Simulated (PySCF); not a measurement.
# The cost of calculations on Sm2H2O3

Sm2H2O3 has 7 atoms, and is taken here as neutral and with spin multiplicity 1. A run at the ωB97X level (114 basis functions) finished in 11 s in PySCF, on 2 threads of an Arm Neoverse V1, building on an earlier run. Every run below took under a minute.

Neighbour distances: Sm–Sm 4.35 Å, Sm–O 2.19 to 2.21 Å, O–H 0.96 Å. Single points with forces, computed with PySCF 2.14.0. Settings: Sm lcecp-0-SVP with ECP52, O def2-SVP, H def2-SVP (114 functions); density fitting; 6 f electrons in the core, outside the multiplicity; started from an earlier run. Each run used 2 threads of an Arm Neoverse V1.
- BP86: 9.2 s; energy −284.67676 hartree, HOMO–LUMO gap 2.78 eV, dipole 6.66 D
- PBE: 9.2 s; energy −284.34683 hartree, HOMO–LUMO gap 2.55 eV, dipole 6.62 D
- M06-L: 12 s; energy −284.53183 hartree, HOMO–LUMO gap 3.24 eV, dipole 7.55 D
- ωB97X: 11 s; energy −284.51318 hartree, HOMO–LUMO gap 8.16 eV, dipole 7.58 D

No ratio to PBE is drawn for M06-L or ωB97X, because of a start from an earlier run.

The ωB97X run was launched with `OMP_NUM_THREADS=2 python run.py`.

Times are wall-clock times, each measured once on a host shared with other jobs, which makes it rough. The results hold for the settings shown, and need not be converged.
